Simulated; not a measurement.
# NbPb31S32: results and run times by method

The system is a supercell of composition NbPb31S32 with a charge of +2 per cell. A run at the HSE06 level (64 atoms, 1×1×1 shifted k mesh) finished in 4.7 min, on one NVIDIA GB300 GPU and 8 threads of an Arm Neoverse V2. Every run below took under five minutes.

Cell: 64 atoms, edges of 11.800 Å, angles of 90°, 25.67 Å³ per atom. Single point with forces, populations and analysis of states, run with an electronic-structure code. Settings: plane waves to 420 eV with PAW; a 1×1×1 shifted k mesh; spin-polarised; symmetry off. HSE06 took 4.7 min on one NVIDIA GB300 GPU and 8 threads of an Arm Neoverse V2. Result: largest force 0.202 eV/Å.

At one k point in this cell, the results of HSE06 may be off.

Starting cell: 64 atoms, edges of 11.800 Å, angles of 90°, 25.67 Å³ per atom. Its atoms' positions may differ from those above. Relaxation of the atoms, run with an electronic-structure code. Further output: populations. Settings: plane waves to 420 eV with PAW; a 1×1×1 shifted k mesh; spin-polarised; symmetry off. PBEsol took 51 s on one NVIDIA GB300 GPU and 8 threads of an Arm Neoverse V2. Result: gap 0.12 eV, net moment 1.00 μB.

The HSE06 run was launched with `dft run in.yaml --threads 8 --pin off --max-ram 118750MiB --runs-dir r --events-out ev --progress --plain --backend cuda --devices 0,`.

Each time is the wall time of a single run on a shared host, where other jobs can slow it. Other jobs may have used the GPU too. The times of the program are those of a development build of December 2026. With spin, its times can include a search for a lower state. Gaps lie between the cell's highest filled and lowest empty level on the k mesh. The results hold for the settings shown, and need not be converged.
